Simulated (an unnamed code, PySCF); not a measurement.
# How long does PBE0 take for C3H10N2?

C3H10N2 (SMILES CNN(C)C) has 15 atoms, and is taken here as neutral and with spin multiplicity 1. An NMR calculation at the PBE0/pcSseg-1 level (135 basis functions) finished in 9.5 s in PySCF, on 1 thread of an Arm Neoverse V2.

Neighbour distances: N–N 1.40 Å, C–N 1.44 Å, N–H 1.03 Å, C–H 1.10 to 1.12 Å. NMR calculations, run with PySCF 2.14.0 (with in-house routines). Settings: pcSseg-1 (135 functions); density fitting. Each one ran with 1 thread of an Arm Neoverse V2.

| Method | Mean C shielding (ppm) | Mean H shielding (ppm) | HOMO–LUMO gap (eV) | Wall time |
| --- | --- | --- | --- | --- |
| OPBE | 144.3 | 29.12 | 5.74 | 13 s |
| PBE0 | 142.3 | 29.19 | 7.70 | 9.5 s |

On like hardware and at like settings, PBE0 took about 0.71 times as long as OPBE. A ratio under one can come from fewer iterations or a quieter host.

Another geometry was used too. Neighbour distances: N–N 1.41 Å, C–N 1.45 to 1.46 Å, N–H 1.02 Å, C–H 1.09 to 1.10 Å. Single point, computed with the unnamed code. Settings: def2-SVP (120 functions); no search from other starts. r²SCAN-D4 result: energy −229.47372 hartree.

The r²SCAN-D4/def2-SVP run was launched with `dft run input.yaml --threads 2 --pin off --max-ram 4350MiB --events-out events.jsonl --progress --plain --runs-dir runs`.

Each time is the wall time of a single run on a host shared with other jobs, which makes it rough. The unnamed code was a development build of December 2026. Results belong to these settings; their convergence is not shown here.
